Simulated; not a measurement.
# Timings for Na3Re2Te2: PBE and r²SCAN

The system is a crystal of composition Na3Re2Te2. A run at the r²SCAN level (7 atoms, 8×8×10 k mesh) took 3.0 min, on 1 thread of an Arm Neoverse V1. Every run below took under ten minutes.

Cell: 7 atoms, space group Cmmm, edges of 15.610, 15.610 and 3.297 Å, angles of 90°, 90° and 166.7°, 26.35 Å³ per atom. Single points with forces and stress, computed with an electronic-structure code. Settings: an 8×8×10 k mesh; no spin polarisation. Hardware for each run: 1 thread of an Arm Neoverse V1.

| Method | Basis | Gap (eV) | Pressure (GPa) | Largest force (eV/Å) | Wall time | Notes |
| --- | --- | --- | --- | --- | --- | --- |
| PBE | PAW, 420 eV | none | 0.0 | 0.010 | 5.5 min | also bands on a path, DOS, Bader charges, populations and fields on a grid |
| r²SCAN | PAW, 500 eV | none | −1.0 | 0.352 | 3.0 min |  |

No ratio is drawn from the two times, since the runs differ in settings.

The r²SCAN run was launched with `dft run input.yaml --threads 1 --pin off --max-ram 2560MiB --backend cpu --events-out ev --progress --plain --runs-dir out`.

Times are wall-clock times, each measured once on a host shared with other jobs, which makes it rough. The times of the program are those of a development build of December 2026. The results hold for the settings shown, and need not be converged.
